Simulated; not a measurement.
# Timings for CH3OS: PBE, CCSD(T) and more

CH3OS has 6 atoms, and is taken here with a charge of −1 and with spin multiplicity 1. A run at the CCSD(T)/def2-TZVPPD level (179 basis functions) took 31 s, on 2 threads of an Arm Neoverse V2. Every run below took under a minute.

Neighbour distances: C–O 1.14 Å, S–H 1.35 Å, H–H 0.76 Å. No bond of normal length joins CO, HS and H2, which come within 2.81 Å. Single points, run with an electronic-structure code. Settings: def2-TZVPPD (179 functions). Each run used 2 threads of an Arm Neoverse V2.

| Method | Energy (hartree) | Correlation energy (hartree) | HOMO–LUMO gap (eV) | Wall time | Notes |
| --- | --- | --- | --- | --- | --- |
| PBE-D4 | −513.08341 | – | – | 1.5 s |  |
| r²SCAN-D4 | −513.29201 | – | – | 3.2 s |  |
| B3LYP-D4 | −513.41784 | – | – | 2.1 s |  |
| PBE0-D4 | −513.10933 | – | 4.56 | 1.8 s |  |
| ωB97M-V | −513.32083 | – | – | 6.0 s |  |
| CCSD(T) | −512.70275 | −0.64746 | – | 31 s | 7 frozen orbitals |

With matching settings and hardware, r²SCAN-D4 took about 2.1 times as long as PBE-D4, ωB97M-V about 4.0 times and CCSD(T) about 20 times.

The CCSD(T) run was launched with `dft run in.yaml --threads 2 --pin off --events-out ev --progress --plain --max-ram 4352MiB`.

Times are wall-clock times, each measured once on a host shared with other jobs, which makes it rough. The times of the program are those of a development build of December 2026. Unless noted, its times include a search for a lower state from other starts. Results belong to these settings; their convergence is not shown here.
